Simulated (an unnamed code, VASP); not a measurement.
# What r²SCAN cost for Li3Ru

The system is a crystal of composition Li3Ru. A relaxation of cell and atoms at the r²SCAN level (4 atoms, 12×12×12 k mesh) finished in 73 s in the unnamed code, on 1 thread of an Arm Neoverse V1.

Starting cell: 4 atoms, space group Fm-3m, edges of 4.714 Å, angles of 60°, 18.52 Å³ per atom. Relaxation of cell and atoms, computed with the unnamed code. Settings: plane waves to 500 eV with PAW; a 12×12×12 k mesh; no spin polarisation. r²SCAN took 73 s on 1 thread of an Arm Neoverse V1. Result: relaxed volume 13.42 Å³/atom, no gap.

Another cell: 4 atoms, space group Fm-3m, edges of 4.210 Å, angles of 60°, 13.19 Å³ per atom. Single point with fields on a grid, computed with VASP 6.6.1. Settings: plane waves to 750 eV with PAW (Li_sv, Ru_pv); a 14×14×14 k mesh; no spin polarisation; PBE+U (U = 3 eV on Ru). Result: no gap, pressure 1.0 GPa.

The r²SCAN run was launched with `dft run input.yaml --threads 1 --pin off --max-ram 2560MiB --backend cpu --events-out ev --progress --plain --runs-dir out`.

Each time is the wall time of a single run on a host shared with other jobs, which makes it rough. The unnamed code was a development build of December 2026, and later builds may differ in speed. The results hold for the settings shown, and need not be converged.
